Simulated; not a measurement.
# Na6Fe6As6: results and run times by method

The system is a slab of composition Na6Fe6As6. A run at the r²SCAN level (18 atoms, 10×10×1 k mesh) took 2.2 min, on 4 threads of an Arm Neoverse V2. Every run below took under five minutes.

Cell: 18 atoms, edges of 3.841, 3.841 and 37.060 Å, angles of 90°. Single points, run with an electronic-structure code. Settings: a 10×10×1 k mesh; no spin polarisation. Hardware for each run: 4 threads of an Arm Neoverse V2.

| Method | Basis | Gap (eV) | Largest force (eV/Å) | Wall time | Notes |
| --- | --- | --- | --- | --- | --- |
| LDA | PAW, 420 eV | none | – | 38 s |  |
| PBE | PAW, 420 eV | none | 0.104 | 76 s | also forces and bands on a path |
| r²SCAN | PAW, 500 eV | none | – | 2.2 min | also fields on a grid |

No ratio to PBE is drawn for r²SCAN, since the runs differ in settings.

The r²SCAN run was launched with `dft run input.yaml --threads 4 --pin off --max-ram 8192MiB --backend cpu --events-out ev --progress --plain --runs-dir out`.

Each time is the wall time of a single run on a shared host, where other jobs can slow it. The program was a development build of December 2026, and later builds may differ in speed. Results belong to these settings; their convergence is not shown here.
